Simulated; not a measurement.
The cost of calculations on Si2H3SeCl

Si2H3SeCl (SMILES [SiH2+][SiH](Cl)[Se]) has 7 atoms, and is taken here with a charge of +1 and with spin multiplicity 2. A run at the r²SCAN-D4/def2-SVP level (101 basis functions) finished in 3.6 s, on 2 threads of an Intel Xeon 6975P-C (Granite Rapids). Every run below took under ten seconds.

Neighbour distances: Si–Se 2.25 Å, Si–Cl 2.00 Å, Si–Si 2.42 Å, Si–H 1.46 to 1.47 Å. Single points, run with an electronic-structure code. Settings: unrestricted. Hardware for each run: 2 threads of an Intel Xeon 6975P-C (Granite Rapids).

Method     Basis                     Energy (hartree)  Wall time  Notes
r²SCAN-D4  def2-SVP (101 functions)  −3441.54496       3.6 s      no search from other starts
HF         STO-3G (48 functions)     −3400.93729       1.5 s

No ratio is drawn from the two times, since the runs differ in settings.

The r²SCAN-D4/def2-SVP run was launched with:
    dft run input.yaml --threads 2 --pin off --max-ram 4350MiB --events-out events.jsonl --progress --plain --runs-dir runs

Times are wall-clock times, each measured once on a shared host, where other jobs can slow it. The times of the program are those of a development build of December 2026. Unless noted, its times include a search for a lower state from other starts. The results hold for the settings shown, and need not be converged.
